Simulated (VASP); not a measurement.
# What PBE and HSE06 cost for CaB4Bi2I

The system is a crystal of composition CaB4Bi2I. A run at the HSE06 level (8 atoms, 3×3×1 k mesh) needed 5.5 min in VASP, with 1 MPI rank on an Intel Xeon Platinum 8488C (Sapphire Rapids). Every run below took under ten minutes.

Cell: 8 atoms, space group P4/mmm, edges of 3.809, 3.809 and 9.283 Å, angles of 90°, 16.84 Å³ per atom. Single points with forces and stress, computed with VASP 6.6.1. Settings: no spin polarisation.

| Method | Basis | k mesh | Gap (eV) | Pressure (GPa) | Largest force (eV/Å) | Wall time | Hardware | Notes |
| --- | --- | --- | --- | --- | --- | --- | --- | --- |
| PBE | PAW (B, Bi_d, Ca_sv, I), 500 eV | 5×5×2 | none | 30.7 | 4.837 | 76 s | 1 MPI rank, AMD EPYC (Zen 5) |  |
| PBEsol-D3(BJ) | PAW (B, Bi_d, Ca_sv, I), 500 eV | 5×5×2 | none | 23.6 | 4.718 | 2.9 min | 1 MPI rank, Intel Xeon Platinum 8481C (Sapphire Rapids) |  |
| HSE06 | PAW (B, Bi_d, Ca_sv, I), 420 eV | 3×3×1 | none | 31.1 | 4.841 | 5.5 min | 1 MPI rank, Intel Xeon Platinum 8488C (Sapphire Rapids) | also fields on a grid |

No ratio to PBE is drawn for HSE06, since the runs differ in hardware and settings. The forces show that the atoms are well away from equilibrium. The time of HSE06 includes a first step with PBE, which took 20 s.

Each step of the HSE06 run was launched with `mpirun -np 1 vasp_std > vasp.out`.

Times are wall-clock times, each measured once on a host shared with other jobs, which makes it rough. The 3×3×1 mesh is coarse, and a denser one would cost more. Results belong to these settings; their convergence is not shown here.
